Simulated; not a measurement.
# AlSnSi2H4 at 2 levels of theory: results, times and hardware

AlSnSi2H4 (SMILES [SiH3][Si]1=[Sn+][AlH]1) has 8 atoms, and is taken here with a charge of +1 and with spin multiplicity 1. A run at the r²SCAN-D4/def2-SVP level (100 basis functions) finished in 2.6 s, on 2 threads of an Arm Neoverse V2. Every run below took under ten seconds.

Neighbour distances include: Sn–Si 2.49 Å, Al–Sn 2.59 Å, Si–Si 2.42 Å, Al–Si 2.60 Å. Single points, computed with an electronic-structure code. Each run used 2 threads of an Arm Neoverse V2.

| Method | Basis | Energy (hartree) | HOMO–LUMO gap (eV) | Wall time | Notes |
| --- | --- | --- | --- | --- | --- |
| r²SCAN-D4 | def2-SVP (100 functions) | −1037.56605 | 0.97 | 2.6 s | no search from other starts; core potential |
| HF | STO-3G (58 functions) | −6775.60842 | – | 0.95 s |  |

No cost ratio is given, since the runs differ in settings.

The r²SCAN-D4/def2-SVP run was launched with `dft run input.yaml --threads 2 --pin off --max-ram 4350MiB --events-out events.jsonl --progress --plain --runs-dir runs`.

Each time is the wall time of a single run on a shared host, where other jobs can slow it. The program was a development build of December 2026, and later builds may differ in speed. Unless noted, its times include a search for a lower state from other starts. Results belong to these settings; their convergence is not shown here.
